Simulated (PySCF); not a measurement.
# C5H8OS at 2 levels of theory: results, times and hardware

C5H8OS (SMILES C#CCSCOC) has 15 atoms, and is taken here as neutral and with spin multiplicity 1. A run at the PBE0/def2-SVP level (142 basis functions) finished in 7.0 s in PySCF, on 1 thread of an Arm Neoverse V1. Every run below took under a minute.

Neighbour distances: C–S 1.84 Å, C–O 1.38 to 1.41 Å, C–C 1.20 to 1.44 Å, C–H 1.05 to 1.10 Å. NMR calculation with field gradients and fields on a grid, computed with PySCF 2.14.0 (with in-house routines). Settings: pcSseg-1 (166 functions); density fitting; continuum solvent, dichloromethane. ωB97X-D took 32 s on 1 thread of an Arm Neoverse V1. Result: mean C shielding 122.9 ppm, mean H shielding 28.13 ppm, HOMO–LUMO gap 10.80 eV.

The geometry is the same as above. Single point, run with PySCF 2.14.0 (with in-house routines). Settings: def2-SVP (142 functions); density fitting; continuum solvent, dichloromethane. PBE0 took 7.0 s on 1 thread of an Arm Neoverse V1. Result: energy −667.88996 hartree, HOMO–LUMO gap 7.23 eV, dipole 1.09 D.

Times are wall-clock times, each measured once on a shared host, where other jobs can slow it. Results belong to these settings; their convergence is not shown here.
